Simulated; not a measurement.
# MoH4O5: results and run times by method

MoH4O5 has 10 atoms, and is taken here as neutral and with spin multiplicity 1. A run at the r²SCAN-D4/def2-SVP level (121 basis functions) needed 2.6 s, on 2 threads of an AMD EPYC 7R43 (Zen 3). Every run below took under ten seconds.

Neighbour distances: Mo–O 1.74 to 1.81 Å, O–O 1.43 Å, O–H 0.96 to 0.97 Å. Single points, run with an electronic-structure code. Each one ran with 2 threads of an AMD EPYC 7R43 (Zen 3).
- r²SCAN-D4 (def2-SVP, 121 functions; no search from other starts; core potential): 2.6 s; energy −446.24960 hartree, HOMO–LUMO gap 2.05 eV
- HF (STO-3G, 56 functions): 0.76 s; energy −4307.50531 hartree

No ratio is drawn from the two times, since the runs differ in settings.

The r²SCAN-D4/def2-SVP run was launched with `dft run input.yaml --threads 2 --pin off --max-ram 5220MiB --events-out events.jsonl --progress --plain --runs-dir runs`.

Times are wall-clock times, each measured once on a host shared with other jobs, which makes it rough. The program was a development build of December 2026, and later builds may differ in speed. Unless noted, its times include a search for a lower state from other starts. The results hold for the settings shown, and need not be converged.
